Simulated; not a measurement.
# How long does r²SCAN take for Si2HBrCl?

Si2HBrCl (SMILES Cl[Si+]=[SiH]Br) has 5 atoms, and is taken here with a charge of +1 and with spin multiplicity 1. A run at the r²SCAN-D4/def2-SVP level (91 basis functions) needed 1.2 s, on 2 threads of an Intel Xeon Platinum 8375C (Ice Lake). Every run below took under ten seconds.

Neighbour distances: Si–Br 2.22 Å, Si–Cl 1.99 Å, Si–Si 2.34 Å, Si–H 1.48 Å. Single points, computed with an electronic-structure code. Each run used 2 threads of an Intel Xeon Platinum 8375C (Ice Lake).

| Method | Basis | Energy (hartree) | HOMO–LUMO gap (eV) | Wall time | Notes |
| --- | --- | --- | --- | --- | --- |
| r²SCAN-D4 | def2-SVP (91 functions) | −3612.92944 | 1.41 | 1.2 s | no search from other starts |
| HF | STO-3G (46 functions) | −3570.86760 | – | 0.24 s |  |

No ratio is drawn from the two times, since the runs differ in settings.

The r²SCAN-D4/def2-SVP run was launched with `dft run input.yaml --threads 2 --pin off --max-ram 4350MiB --events-out events.jsonl --progress --plain --runs-dir runs`.

Times are wall-clock times, each measured once on a host shared with other jobs, which makes it rough. The times of the program are those of a development build of December 2026. Unless noted, its times include a search for a lower state from other starts. The results hold for the settings shown, and need not be converged.
